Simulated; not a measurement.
# C2H4F2O: results and run times by method

C2H4F2O has 9 atoms, and is taken here with a charge of +1 and with spin multiplicity 2. A run at the CCSD(T)/def2-TZVPP level (211 basis functions) finished in 8.5 s, on one NVIDIA H100 GPU and 2 threads of an AMD EPYC 7R13 (Zen 3).

Neighbour distances: C–F 1.34 to 1.36 Å, C–O 1.35 to 1.42 Å, C–H 1.09 to 1.10 Å. Single points, computed with an electronic-structure code. Settings: unrestricted.

| Method | Basis | Energy (hartree) | Correlation energy (hartree) | Wall time | Hardware | Notes |
| --- | --- | --- | --- | --- | --- | --- |
| PBE-D4 | def2-TZVPP (211 functions) | −352.90245 | – | 6.5 s | 2 threads, AMD EPYC 7R13 (Zen 3) |  |
| r²SCAN-D4 | def2-TZVPP (211 functions) | −353.10049 | – | 12 s | 2 threads, AMD EPYC 7R13 (Zen 3) |  |
| B3LYP-D4 | def2-TZVPP (211 functions) | −353.26529 | – | 6.5 s | 2 threads, AMD EPYC 7R13 (Zen 3) |  |
| PBE0-D4 | def2-TZVPP (211 functions) | −352.89813 | – | 6.5 s | 2 threads, AMD EPYC 7R13 (Zen 3) |  |
| ωB97M-V | def2-TZVPP (211 functions) | −353.14578 | – | 16 s | 2 threads, AMD EPYC 7R13 (Zen 3) |  |
| B2PLYP | def2-TZVPP (211 functions) | −353.02613 | – | 11 s | 2 threads, AMD EPYC 7R13 (Zen 3) | 5 frozen orbitals |
| MP2 | def2-QZVPP (405 functions) | −352.68255 | −1.09921 | 7.0 s | 1 × NVIDIA H100 + 2 threads, AMD EPYC 7R13 (Zen 3) | 5 frozen orbitals |
| CCSD(T) | def2-TZVPP (211 functions) | −352.65336 | −1.08569 | 8.5 s | 1 × NVIDIA H100 + 2 threads, AMD EPYC 7R13 (Zen 3) | 5 frozen orbitals |

No ratio to PBE-D4/def2-TZVPP is drawn for the higher levels, because of different hardware or settings or searches for a lower state.

The CCSD(T)/def2-TZVPP run was launched with `dft run in.yaml --threads 2 --pin off --events-out ev --progress --plain --max-ram 22528MiB --backend cuda --devices 0, --max-vram 18GiB`.

Times are wall-clock times, each measured once on a host shared with other jobs, which makes it rough. Other jobs may have used the GPU too. The times of the program are those of a development build of December 2026. Unless noted, its times include a search for a lower state from other starts. Results belong to these settings; their convergence is not shown here.
